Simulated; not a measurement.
# GeH4OCl at 6 levels of theory: results, times and hardware

GeH4OCl has 7 atoms, and is taken here with a charge of +1 and with spin multiplicity 1. A run at the CCSD(T)/def2-TZVPP level (177 basis functions) finished in 57 s, on 2 threads of an Arm Neoverse V1.

Neighbour distances include: Ge–Cl 2.59 Å, Ge–O 2.08 Å, Ge–H 1.59 Å, Cl–H 1.29 Å. Single points, run with an electronic-structure code. Settings: def2-TZVPP (177 functions). Each one ran with 2 threads of an Arm Neoverse V1.

| Method | Energy (hartree) | Correlation energy (hartree) | HOMO–LUMO gap (eV) | Wall time | Notes |
| --- | --- | --- | --- | --- | --- |
| PBE-D4 | −2614.03620 | – | – | 1.8 s |  |
| r²SCAN-D4 | −2614.53505 | – | – | 4.0 s |  |
| B3LYP-D4 | −2614.69257 | – | – | 3.1 s |  |
| PBE0-D4 | −2614.12343 | – | 5.95 | 2.8 s |  |
| ωB97M-V | −2614.44861 | – | – | 9.5 s |  |
| CCSD(T) | −2612.59985 | −0.73788 | – | 57 s | 15 frozen orbitals |

At the same numerical settings on the same kind of machine, r²SCAN-D4 took about 2.2 times as long as PBE-D4, ωB97M-V about 5.3 times and CCSD(T) about 31 times.

The CCSD(T) run was launched with `dft run in.yaml --threads 2 --pin off --events-out ev --progress --plain --max-ram 4352MiB`.

Times are wall-clock times, each measured once on a shared host, where other jobs can slow it. The program was a development build of December 2026, and later builds may differ in speed. Unless noted, its times include a search for a lower state from other starts. The results hold for the settings shown, and need not be converged.
